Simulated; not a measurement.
# Timings for BSiH6S: PBE, CCSD(T) and more

BSiH6S has 9 atoms, and is taken here with a charge of +1 and with spin multiplicity 1. A run at the CCSD(T)/def2-TZVPP level (199 basis functions) needed 34 s, on 2 threads of an Arm Neoverse V1.

Neighbour distances include: Si–S 2.31 Å, B–Si 1.90 Å, S–H 1.35 Å, Si–H 1.48 to 1.66 Å. Single points, run with an electronic-structure code. Settings: def2-TZVPP (199 functions). Hardware for each run: 2 threads of an Arm Neoverse V1.

| Method | Energy (hartree) | Correlation energy (hartree) | HOMO–LUMO gap (eV) | Wall time | Notes |
| --- | --- | --- | --- | --- | --- |
| PBE-D4 | −715.47627 | – | – | 2.2 s |  |
| r²SCAN-D4 | −715.76838 | – | – | 4.1 s |  |
| B3LYP-D4 | −715.89917 | – | – | 2.7 s |  |
| PBE0-D4 | −715.54414 | – | 5.89 | 2.8 s |  |
| ωB97M-V | −715.76332 | – | – | 9.5 s |  |
| CCSD(T) | −714.84393 | −0.49487 | – | 34 s | 11 frozen orbitals |

On like hardware and at like settings, r²SCAN-D4 took about 1.9 times as long as PBE-D4, ωB97M-V about 4.4 times and CCSD(T) about 16 times.

The CCSD(T) run was launched with `dft run in.yaml --threads 2 --pin off --events-out ev --progress --plain --max-ram 4352MiB`.

Each time is the wall time of a single run on a host shared with other jobs, which makes it rough. The times of the program are those of a development build of December 2026. Unless noted, its times include a search for a lower state from other starts. Results belong to these settings; their convergence is not shown here.
